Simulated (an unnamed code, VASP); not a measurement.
# Si8H2O16 at 4 levels of theory: results, times and hardware

The system is a supercell of composition Si8H2O16. A run at the HSE06 level (26 atoms, 2×2×2 k mesh) finished in 32 s in the unnamed code, on 8 threads of an Intel Xeon Platinum 8259CL (Cascade Lake).

Cell: 26 atoms, edges of 7.400 Å, angles of 90°, 15.59 Å³ per atom. Single points, computed with the unnamed code. Settings: a 2×2×2 k mesh; no spin polarisation.
- PBE (plane waves to 420 eV with PAW): 1.6 s on 8 threads of an Arm Neoverse V2; gap 5.71 eV
- r²SCAN (plane waves to 500 eV with PAW): 3.2 s on 8 threads of an Intel Xeon Platinum 8488C (Sapphire Rapids); gap 6.31 eV
- HSE06 (plane waves to 420 eV with PAW): 32 s on 8 threads of an Intel Xeon Platinum 8259CL (Cascade Lake); gap 7.42 eV

No ratio to PBE is drawn for r²SCAN or HSE06, since the runs differ in hardware or settings. The gap is 1.71 eV wider with HSE06 than with PBE.

Cell: 26 atoms, edges of 7.400 Å, angles of 90°, 15.59 Å³ per atom. Its atoms' positions may differ from those above. Single points with forces and stress, run with VASP 6.6.1. Settings: a 2×2×2 k mesh; no spin polarisation.
- PBE-D4 (plane waves to 520 eV with PAW (H, O, Si)): gap 5.67 eV, pressure 4.1 GPa, largest force 6.981 eV/Å
- r²SCAN (plane waves to 580 eV with PAW (H, O, Si)): gap 6.26 eV, pressure 0.7 GPa, largest force 6.817 eV/Å
- HSE06 (plane waves to 520 eV with PAW (H, O, Si); PRECFOCK = Fast): gap 7.38 eV, pressure 0.5 GPa, largest force 6.858 eV/Å

From PBE-D4 to HSE06 the gap goes from 5.67 to 7.38 eV. The forces show that the atoms are well away from equilibrium.

The HSE06 (unnamed code) run was launched with `dft run input.yaml --threads 8 --pin off --max-ram 32768MiB --backend cpu --events-out ev --progress --plain --runs-dir out`.

Each time is the wall time of a single run on a host shared with other jobs, which makes it rough. The unnamed code was a development build of December 2026, and later builds may differ in speed. Gaps lie between the cell's highest filled and lowest empty level on the k mesh. Results belong to these settings; their convergence is not shown here.
